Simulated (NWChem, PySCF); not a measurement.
# Si2PH6: results and run times by method

Si2PH6 (SMILES [SiH3][P-][SiH3]) has 9 atoms, and is taken here with a charge of −1 and with spin multiplicity 1. A run at the G₀W₀@PBE/ma-def2-TZVP level (159 basis functions) took 65 s in PySCF, on 1 thread of an Arm Neoverse V1.

Neighbour distances: Si–P 2.16 Å, Si–H 1.47 to 1.48 Å. The geometry need not be a minimum. Single points, run with PySCF 2.14.0.
- HF (ma-def2-SVP, 78 functions): 5.1 s on 1 thread of an Intel Xeon at 2.5 GHz (Skylake/Cascade Lake); energy −921.81953 hartree, HOMO–LUMO gap 7.34 eV
- G₀W₀@PBE (ma-def2-TZVP, 159 functions): 65 s on 1 thread of an Arm Neoverse V1; HOMO–LUMO gap 5.61 eV

No cost ratio is given, since the runs differ in hardware and settings. The GW gap is that between quasiparticle levels. A busy host probably lengthened the run of HF/ma-def2-SVP.

The geometry is the same as above. Single points with forces, run with NWChem 7.3.0. Hardware for each run: 1 thread of an Intel Xeon Platinum 8259CL (Cascade Lake).
- PBE (def2-SVP, 84 functions): energy −923.21093 hartree, HOMO–LUMO gap 3.91 eV
- B3LYP (6-31G*, 69 functions; Cartesian functions): energy −923.98648 hartree, HOMO–LUMO gap 5.07 eV

The highest filled level lies above zero in at least one run, where the extra charge is then held only by the finite basis.

The G₀W₀@PBE/ma-def2-TZVP run was launched with `OMP_NUM_THREADS=1 python run.py`.

Times are wall-clock times, each measured once on a host shared with other jobs, which makes it rough. The results hold for the settings shown, and need not be converged.
